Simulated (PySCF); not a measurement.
# How long does PBE0 take for C2H10B3N3O?

C2H10B3N3O (SMILES COCB1NBNBN1) has 19 atoms, and is taken here as neutral and with spin multiplicity 1. An NMR calculation at the PBE0/pcSseg-1 level (203 basis functions) needed 26 s in PySCF, on 1 thread of an AMD EPYC 9B14.

Neighbour distances include: C–O 1.39 to 1.40 Å, B–N 1.42 to 1.43 Å, B–C 1.59 Å, N–H 1.01 Å. NMR calculations, run with PySCF 2.14.0 (with in-house routines). Settings: pcSseg-1 (203 functions); density fitting. Each one ran with 1 thread of an AMD EPYC 9B14.

| Method | Mean C shielding (ppm) | Mean H shielding (ppm) | HOMO–LUMO gap (eV) | Wall time | Notes |
| --- | --- | --- | --- | --- | --- |
| PBE0 | 121.5 | 27.03 | 7.92 | 26 s | also field gradients |
| WP04 | 109.2 | 27.67 | 7.21 | 25 s |  |

No cost ratio is given, since the runs differ in settings.

Each time is the wall time of a single run on a host shared with other jobs, which makes it rough. The results hold for the settings shown, and need not be converged.
